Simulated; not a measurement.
# The cost of calculations on GaAlHO

GaAlHO has 4 atoms, and is taken here with a charge of +1 and with spin multiplicity 1. A run at the CCSDT(Q)/cc-pVDZ level (64 basis functions) took 49 s, on 1 thread of an Arm Neoverse V1. Every run below took under a minute.

Neighbour distances: Ga–Al 2.72 Å, Al–O 1.61 Å, Al–H 1.71 Å. Single points, run with an electronic-structure code. Settings: cc-pVDZ (64 functions). Hardware for each run: 1 thread of an Arm Neoverse V1.

| Method | Energy (hartree) | Correlation energy (hartree) | Wall time | Notes |
| --- | --- | --- | --- | --- |
| BLYP | −2242.82389 | – | 15 s | unrestricted |
| PBE | −2242.23829 | – | 13 s | unrestricted |
| r²SCAN | −2242.65230 | – | 31 s | unrestricted; also forces |
| HF | −2240.28140 | – | 12 s | unrestricted |
| B3LYP | −2242.80653 | – | 10 s | unrestricted |
| r²SCAN0 | −2242.60203 | – | 35 s | unrestricted |
| ωB97M-V | −2242.58781 | – | 55 s | unrestricted; also forces |
| B2PLYP | −2242.12839 | – | 18 s | 20 frozen orbitals; unrestricted |
| RPA@PBE | −2240.69449 | −0.51906 | 16 s | 20 frozen orbitals; unrestricted |
| CCSD(T) | −2240.57141 | −0.35114 | 4.6 s | 20 frozen orbitals |
| CCSDT(Q) | −2240.57719 | −0.35690 | 49 s | 20 frozen orbitals |

No ratio to PBE is drawn for the higher levels, because of different settings or searches for a lower state. ⟨S²⟩ of the unrestricted determinant reaches 0.98, against 0.00 for a pure spin state. CCSDT(Q) lies 5.78 millihartree below CCSD(T). The T1 diagnostic reaches 0.060, so coupled cluster is less dependable here than usual.

The CCSDT(Q) run was launched with `dft run in.yaml --threads 1 --pin off --events-out ev --progress --plain --max-ram 2393MiB`.

Times are wall-clock times, each measured once on a host shared with other jobs, which makes it rough. The program was a development build of December 2026, and later builds may differ in speed. Unless noted, its times include a search for a lower state from other starts. The results hold for the settings shown, and need not be converged.
